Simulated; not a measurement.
NH3F at 12 levels of theory: results, times and hardware

NH3F has 5 atoms, and is taken here as neutral and with spin multiplicity 2. A run at the CCSDT(Q)/cc-pVDZ level (43 basis functions) finished in 69 s, on 1 thread of an Arm Neoverse V1. Every run below took under five minutes.

Neighbour distances: N–H 1.01 Å. No bond of normal length joins NH2, H and F, which come within 1.15 Å. The geometry need not be a minimum. Single points, computed with an electronic-structure code. Settings: cc-pVDZ (43 functions). Each one ran with 1 thread of an Arm Neoverse V1.

Method         Energy (hartree)  Correlation energy (hartree)  Dipole (D)  Wall time  Notes
PBE            −156.14598        –                             –           2.5 s      unrestricted
r²SCAN         −156.24099        –                             4.25        5.5 s      unrestricted; also forces
HF             −155.55594        –                             –           0.30 s     unrestricted
B3LYP          −156.31094        –                             –           1.4 s      unrestricted
BHLYP          −156.23476        –                             –           1.2 s      unrestricted
PBE0           −156.14873        –                             4.42        1.4 s      unrestricted; also forces
B2PLYP         −156.17406        –                             –           1.4 s      2 frozen orbitals; unrestricted
MP2            −155.91387        −0.35793                      –           0.49 s     2 frozen orbitals; unrestricted
RPA@PBE        −156.10995        −0.58912                      –           3.8 s      2 frozen orbitals; unrestricted
MRCISD+Q(3,3)  −155.93937        –                             –           1.8 s      frozen core; restricted open-shell
CCSD(T)        −155.94319        −0.38725                      –           8.0 s      2 frozen orbitals; unrestricted; also forces
CCSDT(Q)       −155.94467        −0.38873                      –           69 s       2 frozen orbitals; unrestricted

No ratio to PBE is drawn for the higher levels, because of different settings or searches for a lower state. CCSDT(Q) lies 1.48 millihartree below CCSD(T).

The CCSDT(Q) run was launched with:
    dft run in.yaml --threads 1 --pin off --events-out ev --progress --plain --max-ram 2393MiB

Each time is the wall time of a single run on a host shared with other jobs, which makes it rough. The times of the program are those of a development build of December 2026. Unless noted, its times include a search for a lower state from other starts. The results hold for the settings shown, and need not be converged.
